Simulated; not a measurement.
# The cost of calculations on C5H8ClF

C5H8ClF (SMILES CC1C(Cl)C1CF) has 15 atoms, and is taken here as neutral and with spin multiplicity 1. A run at the r²SCAN-D4/def2-SVP level (142 basis functions) took 2.0 s, on 4 threads of an Arm Neoverse V1. Every run below took under ten seconds.

Neighbour distances: C–Cl 1.76 Å, C–F 1.38 Å, C–C 1.50 to 1.51 Å, C–H 1.08 to 1.10 Å. Single points, computed with an electronic-structure code. Each run used 4 threads of an Arm Neoverse V1.
- r²SCAN-D4 (def2-SVP, 142 functions; no search from other starts): 2.0 s; energy −754.80096 hartree
- HF (STO-3G, 47 functions): 0.18 s; energy −744.27534 hartree

No ratio is drawn from the two times, since the runs differ in settings.

The r²SCAN-D4/def2-SVP run was launched with `dft run input.yaml --threads 4 --pin off --max-ram 7830MiB --events-out events.jsonl --progress --plain --runs-dir runs`.

Times are wall-clock times, each measured once on a host shared with other jobs, which makes it rough. The program was a development build of December 2026, and later builds may differ in speed. Unless noted, its times include a search for a lower state from other starts. The results hold for the settings shown, and need not be converged.
